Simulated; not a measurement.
# How long does HSE06 take for AlAs?

The system is a periodic cell of composition AlAs. A run at the HSE06 level (128 atoms, 1×1×1 shifted k mesh) needed 4.8 min, on one NVIDIA GB300 GPU and 8 threads of an Arm Neoverse V2. Every run below took under five minutes.

Cell: 128 atoms, space group F-43m, edges of 16.049 Å, angles of 60°, 22.83 Å³ per atom. Single points with forces, populations and analysis of states, run with an electronic-structure code. Settings: no spin polarisation. Hardware for each run: one NVIDIA GB300 GPU and 8 threads of an Arm Neoverse V2.
- PBEsol (plane waves to 420 eV with PAW; 1×1×1 mesh; also stress): 7.9 s; gap 1.31 eV, largest force 0.000 eV/Å
- r²SCAN (plane waves to 500 eV with PAW; 1×1×1 mesh): 14 s; gap 1.79 eV, largest force 0.000 eV/Å
- HSE06 (plane waves to 420 eV with PAW; 1×1×1 shifted mesh; symmetry off): 4.8 min; gap 2.31 eV, largest force 0.011 eV/Å

No ratio to PBEsol is drawn for r²SCAN or HSE06, since the runs differ in settings.

Each time is the wall time of a single run on a host shared with other jobs, which makes it rough. Other jobs may have used the GPU too. The program was a development build of December 2026, and later builds may differ in speed. Gaps are read on the k mesh, which can miss the band edges. The results hold for the settings shown, and need not be converged.
